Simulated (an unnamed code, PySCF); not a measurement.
# C4H5FO2 at 4 levels of theory: results, times and hardware

C4H5FO2 (SMILES O=C1CCOC1F) has 12 atoms, and is taken here as neutral and with spin multiplicity 1. A run at the CCSD(T)/def2-SVP level (123 basis functions) took 17 s in the unnamed code, on 2 threads of an Intel Xeon.

Neighbour distances: C–F 1.38 Å, C–O 1.20 to 1.43 Å, C–C 1.52 to 1.54 Å, C–H 1.10 Å. Single points, run with the unnamed code. Hardware for each run: 2 threads of an Intel Xeon.
- MP2 (def2-TZVPP, 287 functions; 7 frozen orbitals): 13 s; energy −405.04912 hartree, correlation energy −1.35081 hartree
- CCSD(T) (def2-SVP, 123 functions; 7 frozen orbitals): 17 s; energy −404.36262 hartree, correlation energy −1.14580 hartree

No ratio is drawn from the two times, since the runs differ in settings.

Another geometry was used too. Neighbour distances: C–F 1.39 Å, C–O 1.19 to 1.43 Å, C–C 1.51 to 1.55 Å, C–H 1.09 to 1.10 Å. TDDFT calculation with polarisability, computed with PySCF 2.14.0 (with in-house routines). Settings: def2-SVPD (189 functions); density fitting; mPW1PW91 (6 singlets and 2 triplets; Tamm–Dancoff). Result: lowest singlet excitation 4.09 eV, HOMO–LUMO gap 6.28 eV.

Neighbour distances: C–F 1.39 Å, C–O 1.19 to 1.43 Å, C–C 1.51 to 1.55 Å, C–H 1.09 to 1.10 Å. Single point, computed with the unnamed code. Settings: def2-SVP (123 functions); no search from other starts. r²SCAN-D4 took 2.0 s on 2 threads of an Intel Xeon. Result: energy −405.19243 hartree.

The CCSD(T)/def2-SVP run was launched with `dft run input.yaml --threads 2 --pin off --max-ram 4350MiB --events-out events.jsonl --progress --plain --runs-dir runs`.

Each time is the wall time of a single run on a host shared with other jobs, which makes it rough. The times of the unnamed code are those of a development build of December 2026. Unless noted, its times include a search for a lower state from other starts. Results belong to these settings; their convergence is not shown here.
